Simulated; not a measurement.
# The cost of calculations on C2H5BO

C2H5BO has 9 atoms, and is taken here as neutral and with spin multiplicity 1. A run at the CCSD(T)/def2-TZVPP level (194 basis functions) needed 25 s, on 2 threads of an Intel Xeon 6975P-C (Granite Rapids).

Neighbour distances: C–O 1.13 Å, B–C 1.52 to 1.62 Å, C–H 1.09 Å, B–H 1.22 Å. Single points, computed with an electronic-structure code. Settings: def2-TZVPP (194 functions). Each run used 2 threads of an Intel Xeon 6975P-C (Granite Rapids).

| Method | Energy (hartree) | Correlation energy (hartree) | HOMO–LUMO gap (eV) | Wall time | Notes |
| --- | --- | --- | --- | --- | --- |
| PBE-D4 | −179.13323 | – | – | 1.7 s |  |
| r²SCAN-D4 | −179.25494 | – | – | 2.5 s |  |
| B3LYP-D4 | −179.37531 | – | – | 2.1 s |  |
| PBE0-D4 | −179.14307 | – | 7.47 | 2.5 s |  |
| ωB97M-V | −179.27732 | – | – | 4.5 s |  |
| CCSD(T) | −178.98169 | −0.73050 | – | 25 s | 4 frozen orbitals |

At the same numerical settings on the same kind of machine, r²SCAN-D4 took about 1.5 times as long as PBE-D4, ωB97M-V about 2.7 times and CCSD(T) about 15 times.

The CCSD(T) run was launched with `dft run in.yaml --threads 2 --pin off --events-out ev --progress --plain --max-ram 4352MiB`.

Each time is the wall time of a single run on a shared host, where other jobs can slow it. The program was a development build of December 2026, and later builds may differ in speed. Unless noted, its times include a search for a lower state from other starts. The results hold for the settings shown, and need not be converged.
